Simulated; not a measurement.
# CH5CaN at 2 levels of theory: results, times and hardware

CH5CaN has 8 atoms, and is taken here as neutral and with spin multiplicity 1. A run at the r²SCAN-D4/def2-SVP level (77 basis functions) needed 5.4 s, on 1 thread of an AMD EPYC (Zen 3). Every run below took under ten seconds.

Neighbour distances include: Ca–N 2.10 Å, Ca–C 2.97 Å, C–N 1.45 Å, Ca–H 1.77 Å. Single points, run with an electronic-structure code. Each one ran with 1 thread of an AMD EPYC (Zen 3).

| Method | Basis | Energy (hartree) | Wall time | Notes |
| --- | --- | --- | --- | --- |
| r²SCAN-D4 | def2-SVP (77 functions) | −773.15949 | 5.4 s | no search from other starts |
| HF | STO-3G (28 functions) | −763.88405 | 0.75 s |  |

No cost ratio is given, since the runs differ in settings.

The r²SCAN-D4/def2-SVP run was launched with `dft run input.yaml --threads 1 --pin off --max-ram 2610MiB --events-out events.jsonl --progress --plain --runs-dir runs`.

Times are wall-clock times, each measured once on a shared host, where other jobs can slow it. The program was a development build of December 2026, and later builds may differ in speed. Unless noted, its times include a search for a lower state from other starts. Results belong to these settings; their convergence is not shown here.
